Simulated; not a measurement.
The cost of calculations on C3H9Ge2N

C3H9Ge2N (SMILES [NH2][GeH]1[CH2]C=[CH][GeH2]1) has 15 atoms, and is taken here as neutral and with spin multiplicity 1. A run at the CCSD(T)/def2-SVP level (165 basis functions) needed 66 s, on 4 threads of an Arm Neoverse V1. Every run below took under five minutes.

Neighbour distances include: Ge–Ge 2.43 Å, Ge–N 1.86 Å, Ge–C 1.96 to 2.01 Å, C–C 1.35 to 1.51 Å. Single points, computed with an electronic-structure code. Each one ran with 4 threads of an Arm Neoverse V1.

Method   Basis                       Energy (hartree)  Correlation energy (hartree)  Wall time  Notes
MP2      def2-TZVPP (346 functions)  −4325.31107       −1.22169                      13 s       22 frozen orbitals
CCSD(T)  def2-SVP (165 functions)    −4324.47946       −1.11619                      66 s       22 frozen orbitals

No cost ratio is given, since the runs differ in settings.

Another geometry was used too. Neighbour distances include: Ge–Ge 2.38 Å, Ge–N 1.82 Å, Ge–C 1.95 to 2.01 Å, C–C 1.33 to 1.50 Å. Single point, computed with an electronic-structure code. Settings: def2-SVP (165 functions); no search from other starts. r²SCAN-D4 took 2.7 s on 4 threads of an Arm Neoverse V1. Result: energy −4327.72320 hartree.

The CCSD(T)/def2-SVP run was launched with:
    dft run input.yaml --threads 4 --pin off --max-ram 7830MiB --events-out events.jsonl --progress --plain --runs-dir runs

Each time is the wall time of a single run on a shared host, where other jobs can slow it. The times of the program are those of a development build of December 2026. Unless noted, its times include a search for a lower state from other starts. The results hold for the settings shown, and need not be converged.
